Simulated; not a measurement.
# HBrF at 11 levels of theory: results, times and hardware

HBrF (SMILES F.[Br-]) has 3 atoms, and is taken here with a charge of −1 and with spin multiplicity 1. A run at the CCSD(T)/def2-TZVPPD level (114 basis functions) finished in 4.1 s, on 2 threads of an Arm Neoverse V1. Every run below took under ten seconds.

Neighbour distances: F–H 0.97 Å. No bond of normal length joins Br and HF, which come within 2.08 Å. Single points, run with an electronic-structure code. Each one ran with 2 threads of an Arm Neoverse V1.

| Method | Basis | Energy (hartree) | Correlation energy (hartree) | Wall time | Notes |
| --- | --- | --- | --- | --- | --- |
| PBE-D4 | def2-TZVPPD (114 functions) | −2674.28242 | – | 0.90 s |  |
| revPBE-D4 | def2-TZVPPD (114 functions) | −2674.51173 | – | 0.90 s |  |
| B97M-V | def2-TZVPPD (114 functions) | −2674.25857 | – | 3.1 s |  |
| r²SCAN-D4 | def2-TZVPPD (114 functions) | −2674.70574 | – | 1.9 s |  |
| HF | STO-3G (24 functions) | −2643.14509 | – | 0.10 s |  |
| B3LYP-D4 | def2-TZVPPD (114 functions) | −2674.80067 | – | 1.3 s |  |
| HSE06-D4 | def2-TZVPPD (114 functions) | −2674.37014 | – | 1.4 s |  |
| ωB97M-V | def2-TZVPPD (114 functions) | −2674.59058 | – | 3.9 s |  |
| B2PLYP | def2-TZVPPD (114 functions) | −2674.32923 | – | 1.9 s | 10 frozen orbitals |
| MP2 | def2-QZVPPD (197 functions) | −2673.53977 | −0.90991 | 3.8 s | 10 frozen orbitals |
| CCSD(T) | def2-TZVPPD (114 functions) | −2673.16688 | −0.58949 | 4.1 s | 10 frozen orbitals |

On like hardware and at like settings, ωB97M-V/def2-TZVPPD took about 1.3 times as long as B97M-V/def2-TZVPPD, B2PLYP/def2-TZVPPD about 0.61 times and CCSD(T)/def2-TZVPPD about 1.3 times. A ratio under one can come from fewer iterations or a quieter host. No ratio to B97M-V/def2-TZVPPD is drawn for MP2/def2-QZVPPD, since the runs differ in settings.

The CCSD(T)/def2-TZVPPD run was launched with `dft run in.yaml --threads 2 --pin off --events-out ev --progress --plain --max-ram 5222MiB`.

Times are wall-clock times, each measured once on a shared host, where other jobs can slow it. The times of the program are those of a development build of December 2026. Unless noted, its times include a search for a lower state from other starts. Results belong to these settings; their convergence is not shown here.
